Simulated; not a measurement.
# Cu4SnP10 at 4 levels of theory: results, times and hardware

The system is a crystal of composition Cu4SnP10. A run at the HSE06 level (15 atoms, 4×4×4 k mesh) needed 3.3 min, on one NVIDIA H100 GPU and 2 threads of an AMD EPYC 7R13 (Zen 3).

Cell: 15 atoms, space group R3m, edges of 7.260 Å, angles of 60.2°, 18.10 Å³ per atom. Single points with forces, stress and bands on a path, computed with an electronic-structure code. Settings: a 4×4×4 k mesh; no spin polarisation. Each run used one NVIDIA H100 GPU and 2 threads of an AMD EPYC 7R13 (Zen 3).

| Method | Basis | Gap (eV) | Pressure (GPa) | Largest force (eV/Å) | Wall time | Notes |
| --- | --- | --- | --- | --- | --- | --- |
| PBE | PAW, 420 eV | 0.37 | 2.2 | 0.121 | 12 s |  |
| r²SCAN | PAW, 500 eV | 0.59 | 0.0 | 0.002 | 16 s | also fields on a grid |
| HSE06 | PAW, 420 eV | 1.04 | 0.7 | 0.422 | 3.3 min |  |
| PBE0 | PAW, 420 eV | 1.68 | 0.5 | 0.444 | 3.0 min | also fields on a grid |

No ratio to PBE is drawn for r²SCAN, HSE06 or PBE0, since the runs differ in settings. From PBE to HSE06 the gap goes from 0.37 to 1.04 eV.

Starting cell: 15 atoms, space group R3m, edges of 7.323 Å, angles of 60.1°, 18.57 Å³ per atom. Relaxation of cell and atoms, run with an electronic-structure code. Settings: plane waves to 500 eV with PAW; a 4×4×4 k mesh; no spin polarisation. r²SCAN took 11 s on one NVIDIA H100 GPU and 2 threads of an AMD EPYC 7R13 (Zen 3). Result: relaxed volume 18.10 Å³/atom, gap 0.59 eV.

Times are wall-clock times, each measured once on a shared host, where other jobs can slow it. Other jobs may have used the GPU too. The times of the program are those of a development build of December 2026. Gaps are read on the k mesh, which can miss the band edges. The results hold for the settings shown, and need not be converged.
